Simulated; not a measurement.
# How long does CCSD(T) take for LiBSiH2SO?

LiBSiH2SO has 7 atoms, and is taken here as neutral and with spin multiplicity 1. A run at the CCSD(T)/def2-TZVPP level (193 basis functions) finished in 18 s, on 2 threads of an AMD EPYC 9R45 (Zen 5). Every run below took under a minute.

Neighbour distances include: Si–S 2.14 Å, Li–S 2.51 Å, B–Si 2.02 Å, B–O 1.20 Å. Single points, run with an electronic-structure code. Settings: def2-TZVPP (193 functions). Each run used 2 threads of an AMD EPYC 9R45 (Zen 5).
- PBE-D4: 1.1 s; energy −796.09064 hartree
- r²SCAN-D4: 2.0 s; energy −796.42563 hartree
- B3LYP-D4: 1.1 s; energy −796.60383 hartree
- PBE0-D4: 1.2 s; energy −796.14350 hartree, HOMO–LUMO gap 1.85 eV
- ωB97M-V: 3.2 s; energy −796.46073 hartree
- CCSD(T) (12 frozen orbitals): 18 s; energy −795.40362 hartree, correlation energy −0.72690 hartree

At the same numerical settings on the same kind of machine, r²SCAN-D4 took about 1.8 times as long as PBE-D4, ωB97M-V about 3.0 times and CCSD(T) about 16 times.

The CCSD(T) run was launched with `dft run in.yaml --threads 2 --pin off --events-out ev --progress --plain --max-ram 4352MiB`.

Each time is the wall time of a single run on a host shared with other jobs, which makes it rough. The times of the program are those of a development build of December 2026. Unless noted, its times include a search for a lower state from other starts. Results belong to these settings; their convergence is not shown here.
